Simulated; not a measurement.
How long does CCSD(T) take for Mo3Te6?

Mo3Te6 has 9 atoms, and is taken here as neutral and with spin multiplicity 1. A run at the CCSD(T)/def2-SVP level (249 basis functions) took 62 s, on one NVIDIA H100 GPU and 2 threads of an AMD EPYC 7R13 (Zen 3), building on an earlier run. Every run below took under five minutes.

Neighbour distances: Te–Te 2.85 Å, Mo–Te 2.50 to 2.98 Å, Mo–Mo 2.32 to 2.73 Å. Single points, run with an electronic-structure code. Settings: no search from other starts; core potential; started from an earlier run. Hardware for each run: one NVIDIA H100 GPU and 2 threads of an AMD EPYC 7R13 (Zen 3).

Method     Basis                      Energy (hartree)  Correlation energy (hartree)  HOMO–LUMO gap (eV)  Dipole (D)  Wall time  Notes
PBE-D4     def2-TZVP (420 functions)  −1813.36668       –                             0.81                –           3.6 s      density fitting
r²SCAN-D4  def2-TZVP (420 functions)  −1813.99121       –                             0.97                –           4.1 s      density fitting
BHLYP-D4   def2-TZVP (420 functions)  −1812.45999       –                             3.55                –           4.2 s      density fitting
LC-ωPBE    def2-TZVP (420 functions)  −1813.27766       –                             5.85                –           3.7 s      density fitting
PBE0-D4    def2-TZVP (420 functions)  −1813.26913       –                             2.14                3.23        5.5 s      density fitting; also forces
MP2        def2-TZVP (420 functions)  −1809.31660       −4.56513                      –                   –           16 s       24 frozen orbitals
RPA@PBE    def2-TZVP (420 functions)  −1810.00687       −5.43131                      –                   –           14 s       24 frozen orbitals
CCSD(T)    def2-SVP (249 functions)   −1806.71716       −2.09784                      –                   –           62 s       24 frozen orbitals

No ratio to PBE-D4/def2-TZVP is drawn for the higher levels, because of different settings or a start from an earlier run.

The CCSD(T)/def2-SVP run was launched with:
    dft run in.yaml --threads 2 --pin off --events-out ev --progress --plain --max-ram 20480MiB --backend cuda --devices 0, --max-vram 18GiB

Each time is the wall time of a single run on a host shared with other jobs, which makes it rough. Other jobs may have used the GPU too. The program was a development build of December 2026, and later builds may differ in speed. The results hold for the settings shown, and need not be converged.
